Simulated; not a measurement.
# BGeSiH7O at 11 levels of theory: results, times and hardware

BGeSiH7O (SMILES B[SiH2][GeH2][OH]) has 11 atoms, and is taken here as neutral and with spin multiplicity 1. A run at the CCSD(T)/def2-TZVPP level (250 basis functions) finished in 2.6 min, on 4 threads of an Intel Xeon Platinum 8259CL (Cascade Lake).

Neighbour distances include: Ge–Si 2.41 Å, Ge–O 1.79 Å, B–Si 1.98 Å, Ge–H 1.54 to 1.55 Å. Single points, run with an electronic-structure code. Each run used 4 threads of an Intel Xeon Platinum 8259CL (Cascade Lake).

| Method | Basis | Energy (hartree) | Correlation energy (hartree) | HOMO–LUMO gap (eV) | Dipole (D) | Wall time | Notes |
| --- | --- | --- | --- | --- | --- | --- | --- |
| BLYP-D4 | def2-TZVPP (250 functions) | −2470.84050 | – | 2.95 | – | 3.2 s |  |
| revPBE-D4 | def2-TZVPP (250 functions) | −2470.57749 | – | 2.97 | – | 2.6 s |  |
| B97M-V | def2-TZVPP (250 functions) | −2470.33879 | – | 3.43 | – | 11 s |  |
| r²SCAN-D4 | def2-TZVPP (250 functions) | −2470.71833 | – | 3.44 | 1.35 | 5.5 s | also forces |
| BHLYP-D4 | def2-TZVPP (250 functions) | −2470.74935 | – | 6.99 | – | 4.3 s |  |
| HSE06-D4 | def2-TZVPP (250 functions) | −2470.29705 | – | 4.21 | – | 4.4 s |  |
| PBE0-D4 | def2-TZVPP (250 functions) | −2470.30955 | – | 4.98 | – | 4.8 s |  |
| PBE-QIDH | def2-TZVPP (250 functions) | −2469.87606 | – | – | – | 9.0 s | 16 frozen orbitals |
| MP2 | def2-QZVPP (483 functions) | −2469.04493 | −1.02831 | – | – | 31 s | 16 frozen orbitals |
| RPA@PBE | def2-TZVPP (250 functions) | −2469.13714 | −1.24752 | – | – | 9.0 s | 16 frozen orbitals |
| CCSD(T) | def2-TZVPP (250 functions) | −2468.76402 | −0.80349 | – | – | 2.6 min | 16 frozen orbitals |

With matching settings and hardware, PBE-QIDH/def2-TZVPP took about 2.9 times as long as BLYP-D4/def2-TZVPP, RPA@PBE/def2-TZVPP about 2.9 times and CCSD(T)/def2-TZVPP about 50 times. No ratio to BLYP-D4/def2-TZVPP is drawn for r²SCAN-D4/def2-TZVPP or MP2/def2-QZVPP, since the runs differ in settings.

The CCSD(T)/def2-TZVPP run was launched with `dft run in.yaml --threads 4 --pin off --events-out ev --progress --plain --max-ram 10444MiB`.

Times are wall-clock times, each measured once on a host shared with other jobs, which makes it rough. The times of the program are those of a development build of December 2026. Unless noted, its times include a search for a lower state from other starts. Results belong to these settings; their convergence is not shown here.
